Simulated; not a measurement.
# The cost of calculations on PdHg

The system is a crystal of composition PdHg. A run at the r²SCAN level (4 atoms, 12×12×12 k mesh) finished in 30 s, on 1 thread of an Intel Xeon 6975P-C (Granite Rapids). Every run below took under five minutes.

Starting cell: 4 atoms, space group I4_1/amd, edges of 5.200 Å, angles of 133.9°, 133.9° and 67.3°, 17.97 Å³ per atom. Relaxation of cell and atoms, run with an electronic-structure code. Settings: plane waves to 420 eV with PAW; a 12×12×12 k mesh; no spin polarisation. PBE took 77 s on 1 thread of an Intel Xeon 6975P-C (Granite Rapids). Result: relaxed volume 18.09 Å³/atom, no gap.

Another cell: 4 atoms, space group I4_1/amd, edges of 5.258 Å, angles of 134.7°, 134.7° and 66°, 18.09 Å³ per atom. Single point with forces and stress, computed with an electronic-structure code. Settings: plane waves to 500 eV with PAW; a 12×12×12 k mesh; no spin polarisation. r²SCAN took 30 s on 1 thread of an Intel Xeon 6975P-C (Granite Rapids). Result: no gap, pressure −3.4 GPa.

The r²SCAN run was launched with `dft run input.yaml --threads 1 --pin off --max-ram 2560MiB --backend cpu --events-out ev --progress --plain --runs-dir out`.

Each time is the wall time of a single run on a host shared with other jobs, which makes it rough. The times of the program are those of a development build of December 2026. The results hold for the settings shown, and need not be converged.
